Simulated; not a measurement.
# Timings for CH6AlNZn: BLYP, CCSD(T) and more

CH6AlNZn (SMILES [CH3][Zn][NH][AlH2]) has 10 atoms, and is taken here as neutral and with spin multiplicity 1. A run at the CCSD(T)/def2-TZVPP level (252 basis functions) needed 2.5 min, on 4 threads of an Arm Neoverse V2. Every run below took under five minutes.

Neighbour distances include: Zn–N 1.83 Å, Zn–C 1.93 Å, Al–N 1.77 Å, Al–H 1.59 Å. Single points, computed with an electronic-structure code. Each one ran with 4 threads of an Arm Neoverse V2.

| Method | Basis | Energy (hartree) | Correlation energy (hartree) | HOMO–LUMO gap (eV) | Dipole (D) | Wall time | Notes |
| --- | --- | --- | --- | --- | --- | --- | --- |
| BLYP-D4 | def2-TZVPP (252 functions) | −2118.43186 | – | 4.68 | – | 2.7 s |  |
| revPBE-D4 | def2-TZVPP (252 functions) | −2118.18572 | – | 4.74 | – | 2.5 s |  |
| B97M-V | def2-TZVPP (252 functions) | −2117.95548 | – | 5.10 | – | 10 s |  |
| r²SCAN-D4 | def2-TZVPP (252 functions) | −2118.27590 | – | 5.30 | 1.66 | 6.0 s | also forces |
| BHLYP-D4 | def2-TZVPP (252 functions) | −2118.27893 | – | 8.60 | – | 3.7 s |  |
| HSE06-D4 | def2-TZVPP (252 functions) | −2117.88008 | – | 5.95 | – | 4.1 s |  |
| PBE0-D4 | def2-TZVPP (252 functions) | −2117.89391 | – | 6.72 | – | 4.0 s |  |
| PBE-QIDH | def2-TZVPP (252 functions) | −2117.54362 | – | – | – | 6.5 s | 16 frozen orbitals |
| MP2 | def2-QZVPP (464 functions) | −2116.72188 | −1.06434 | – | – | 20 s | 16 frozen orbitals |
| RPA@PBE | def2-TZVPP (252 functions) | −2116.99859 | −1.46794 | – | – | 4.8 s | 16 frozen orbitals |
| CCSD(T) | def2-TZVPP (252 functions) | −2116.61665 | −1.01327 | – | – | 2.5 min | 16 frozen orbitals |

At the same numerical settings on the same kind of machine, PBE-QIDH/def2-TZVPP took about 2.5 times as long as BLYP-D4/def2-TZVPP, RPA@PBE/def2-TZVPP about 1.8 times and CCSD(T)/def2-TZVPP about 57 times. No ratio to BLYP-D4/def2-TZVPP is drawn for r²SCAN-D4/def2-TZVPP or MP2/def2-QZVPP, since the runs differ in settings.

The CCSD(T)/def2-TZVPP run was launched with `dft run in.yaml --threads 4 --pin off --events-out ev --progress --plain --max-ram 10444MiB`.

Times are wall-clock times, each measured once on a shared host, where other jobs can slow it. The program was a development build of December 2026, and later builds may differ in speed. Unless noted, its times include a search for a lower state from other starts. The results hold for the settings shown, and need not be converged.
